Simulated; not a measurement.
# C8H13Cl3SiTi: results and run times by method

C8H13Cl3SiTi has 26 atoms, and is taken here with a charge of −1 and with spin multiplicity 2. A run at the PBE0-D4/def2-SVP level (280 basis functions) needed 88 s, on 4 threads of an Arm Neoverse V2.

Neighbour distances include: Ti–Cl 2.21 to 2.22 Å, Ti–C 2.32 to 2.35 Å, Si–C 1.87 to 1.90 Å, C–C 1.41 to 1.43 Å. Single points, run with an electronic-structure code. Settings: def2-SVP (280 functions); unrestricted; no search from other starts. Each run used 4 threads of an Arm Neoverse V2.
- PBE-D4 (started from an earlier run): 54 s; energy −2830.38952 hartree
- PBE0-D4: 88 s; energy −2830.60813 hartree

No ratio is drawn from the two times, since the runs differ in settings. The highest filled level lies above zero in at least one run, where the extra charge is then held only by the finite basis.

The PBE0-D4 run was launched with `dft run in.yaml --threads 4 --pin off --events-out ev --progress --plain --max-ram 6963MiB`.

Times are wall-clock times, each measured once on a shared host, where other jobs can slow it. The program was a development build of December 2026, and later builds may differ in speed. Results belong to these settings; their convergence is not shown here.
